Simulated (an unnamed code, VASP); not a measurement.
# Mg2SmBi2: PBEsol and r²SCAN

The system is a crystal of composition Mg2SmBi2. A run at the r²SCAN level (5 atoms, 8×8×4 k mesh) finished in 19 s in the unnamed code, on 4 threads of an Arm Neoverse V2.

Starting cell: 5 atoms, space group P-3m1, edges of 4.870, 4.870 and 7.406 Å, angles of 90°, 90° and 120°, 30.42 Å³ per atom. Relaxation of cell and atoms, computed with VASP 6.6.1. Further output: populations. Settings: plane waves to 600 eV with PAW (Bi_d, Mg, Sm); a 9×9×4 k mesh; spin-polarised. Result: relaxed volume 30.00 Å³/atom, no gap, net moment 5.99 μB.

Another cell: 5 atoms, space group P-3m1, edges of 4.801, 4.801 and 7.822 Å, angles of 90°, 90° and 120°, 31.23 Å³ per atom. Single point with forces and stress, run with the unnamed code. Settings: plane waves to 500 eV with PAW; an 8×8×4 k mesh; no spin polarisation. r²SCAN took 19 s on 4 threads of an Arm Neoverse V2. Result: no gap, pressure −0.7 GPa, largest force 0.097 eV/Å.

The r²SCAN run was launched with `dft run input.yaml --threads 4 --pin off --max-ram 7168MiB --backend cpu --events-out ev --progress --plain --runs-dir out`.

Times are wall-clock times, each measured once on a host shared with other jobs, which makes it rough. The times of the unnamed code are those of a development build of December 2026. Some runs may not have reached the lowest state. Results belong to these settings; their convergence is not shown here.
